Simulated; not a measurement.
# What PBE and PBE0 cost for Ti2Si2

Ti2Si2 has 4 atoms, and is taken here with a charge of +1 and with spin multiplicity 2. A run at the PBE0-D4/def2-TZVP level (164 basis functions) needed 25 s, on 4 threads of an Arm Neoverse V2. Every run below took under a minute.

Neighbour distances: Ti–Ti 2.08 Å, Ti–Si 2.56 Å, Si–Si 2.25 Å. Single points, computed with an electronic-structure code. Settings: def2-TZVP (164 functions); unrestricted; no search from other starts. Each one ran with 4 threads of an Arm Neoverse V2.
- PBE-D4 (started from an earlier run): 4.9 s; energy −2276.87844 hartree
- r²SCAN-D4 (started from an earlier run): 15 s; energy −2277.46419 hartree
- PBE0-D4: 25 s; energy −2276.91346 hartree

No ratio to PBE-D4 is drawn for r²SCAN-D4 or PBE0-D4, because of different settings or a start from an earlier run. ⟨S²⟩ of the unrestricted determinant reaches 1.61, against 0.75 for a pure spin state.

The PBE0-D4 run was launched with `dft run in.yaml --threads 4 --pin off --events-out ev --progress --plain --max-ram 4787MiB`.

Each time is the wall time of a single run on a host shared with other jobs, which makes it rough. The times of the program are those of a development build of December 2026. The results hold for the settings shown, and need not be converged.
